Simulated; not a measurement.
CH5GeNOS: results and run times by method

CH5GeNOS has 10 atoms, and is taken here as neutral and with spin multiplicity 1. A run at the CCSD(T)/def2-TZVPP level (253 basis functions) finished in 3.3 min, on 4 threads of an Arm Neoverse V2. Every run below took under five minutes.

Neighbour distances include: Ge–O 2.08 Å, C–S 1.76 Å, C–O 1.24 Å, C–N 1.34 Å. Single points, run with an electronic-structure code. Each run used 4 threads of an Arm Neoverse V2.

Method     Basis                       Energy (hartree)  Correlation energy (hartree)  HOMO–LUMO gap (eV)  Dipole (D)  Wall time  Notes
LDA        def2-TZVPP (253 functions)  −2640.48275       –                             2.67                –           1.3 s
BLYP-D4    def2-TZVPP (253 functions)  −2646.38799       –                             2.71                –           2.2 s
B97M-V     def2-TZVPP (253 functions)  −2645.83362       –                             3.09                –           8.5 s
r²SCAN-D4  def2-TZVPP (253 functions)  −2646.23119       –                             3.12                6.72        4.4 s      also forces
BHLYP-D4   def2-TZVPP (253 functions)  −2646.24001       –                             6.11                –           3.3 s
HSE06-D4   def2-TZVPP (253 functions)  −2645.75312       –                             3.68                –           3.5 s
PBE0-D4    def2-TZVPP (253 functions)  −2645.76856       –                             4.43                –           3.1 s
PBE-QIDH   def2-TZVPP (253 functions)  −2645.31472       –                             –                   –           5.5 s      17 frozen orbitals
MP2        def2-QZVPP (480 functions)  −2644.46152       −1.35631                      –                   –           23 s       17 frozen orbitals
RPA@PBE    def2-TZVPP (253 functions)  −2644.60558       −1.64832                      –                   –           6.5 s      17 frozen orbitals
CCSD(T)    def2-TZVPP (253 functions)  −2644.15435       −1.11041                      –                   –           3.3 min    17 frozen orbitals

At the same numerical settings on the same kind of machine, PBE-QIDH/def2-TZVPP took about 4.2 times as long as LDA/def2-TZVPP, RPA@PBE/def2-TZVPP about 5.0 times and CCSD(T)/def2-TZVPP about 150 times. No ratio to LDA/def2-TZVPP is drawn for r²SCAN-D4/def2-TZVPP or MP2/def2-QZVPP, since the runs differ in settings.

The CCSD(T)/def2-TZVPP run was launched with:
    dft run in.yaml --threads 4 --pin off --events-out ev --progress --plain --max-ram 10444MiB

Each time is the wall time of a single run on a shared host, where other jobs can slow it. The times of the program are those of a development build of December 2026. Unless noted, its times include a search for a lower state from other starts. Results belong to these settings; their convergence is not shown here.
